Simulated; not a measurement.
Timings for SnH2: PBE, CCSDT(Q) and more

SnH2 has 3 atoms, and is taken here with a charge of −1 and with spin multiplicity 2. A run at the CCSDT(Q)/def2-SVPD level (48 basis functions) finished in 16 s, on 1 thread of an Arm Neoverse V1. Every run below took under five minutes.

Neighbour distances: Sn–H 1.80 Å. Single points, run with an electronic-structure code. Settings: core potential.

Method    Basis                      Energy (hartree)  Correlation energy (hartree)  Wall time  Hardware                   Notes
PBE       def2-SVPD (48 functions)   −215.47770        –                             0.90 s     1 thread, Arm Neoverse V1  unrestricted
B97M-V    def2-SVPD (48 functions)   −215.48482        –                             4.2 s      1 thread, Arm Neoverse V1  unrestricted
r²SCAN    def2-SVPD (48 functions)   −215.56707        –                             2.3 s      1 thread, Arm Neoverse V1  unrestricted
HF        def2-SVPD (48 functions)   −214.49021        –                             0.54 s     1 thread, Arm Neoverse V1  unrestricted
B3LYP     def2-SVPD (48 functions)   −215.56751        –                             1.5 s      1 thread, Arm Neoverse V1  unrestricted
PBE0      def2-SVPD (48 functions)   −215.48970        –                             1.4 s      1 thread, Arm Neoverse V1  unrestricted
ωB97M-V   def2-SVPD (48 functions)   −215.42563        –                             6.5 s      1 thread, Arm Neoverse V1  unrestricted
B2PLYP    def2-SVPD (48 functions)   −215.19577        –                             1.7 s      1 thread, Arm Neoverse V1  9 frozen orbitals; unrestricted
RPA@PBE   def2-SVPD (48 functions)   −214.66964        −0.19659                      1.5 s      1 thread, Arm Neoverse V1  9 frozen orbitals; unrestricted
CCSD(T)   def2-SVPD (48 functions)   −214.60696        −0.11675                      1.9 s      1 thread, Arm Neoverse V1  9 frozen orbitals; unrestricted
CCSD(T)   def2-TZVPD (74 functions)  −214.63042        −0.12907                      20 s       1 thread, Arm Neoverse N1  9 frozen orbitals; unrestricted; also forces
CCSDT     def2-SVPD (48 functions)   −214.60757        −0.12102                      76 s       1 thread, Arm Neoverse N1  9 frozen orbitals; restricted open-shell; also forces
CCSDT(Q)  def2-SVPD (48 functions)   −214.60785        −0.11764                      16 s       1 thread, Arm Neoverse V1  9 frozen orbitals; unrestricted

No ratio to PBE/def2-SVPD is drawn for the higher levels, because of different hardware or settings or searches for a lower state. The highest filled level lies above zero in at least one run, where the extra charge is then held only by the finite basis. CCSDT(Q)/def2-SVPD lies 0.89 millihartree below CCSD(T)/def2-SVPD.

Another geometry was used too. Neighbour distances: Sn–H 1.79 to 1.81 Å. The geometry need not be a minimum. Single points, run with an electronic-structure code. Settings: unrestricted; core potential.

Method  Basis                      Energy (hartree)  Correlation energy (hartree)  Wall time  Hardware                   Notes
PBE     def2-TZVPD (74 functions)  −215.49064        –                             2.3 s      1 thread, Arm Neoverse N1
MP2     def2-SVP (36 functions)    −214.61216        −0.12471                      0.36 s     1 thread, Arm Neoverse V1  no frozen orbitals

No cost ratio is given, since the runs differ in hardware and settings. The highest filled level lies above zero in at least one run, where the extra charge is then held only by the finite basis.

The CCSDT(Q)/def2-SVPD run was launched with:
    dft run in.yaml --threads 1 --pin off --events-out ev --progress --plain --max-ram 2393MiB

Each time is the wall time of a single run on a shared host, where other jobs can slow it. The program was a development build of December 2026, and later builds may differ in speed. Unless noted, its times include a search for a lower state from other starts. Results belong to these settings; their convergence is not shown here.
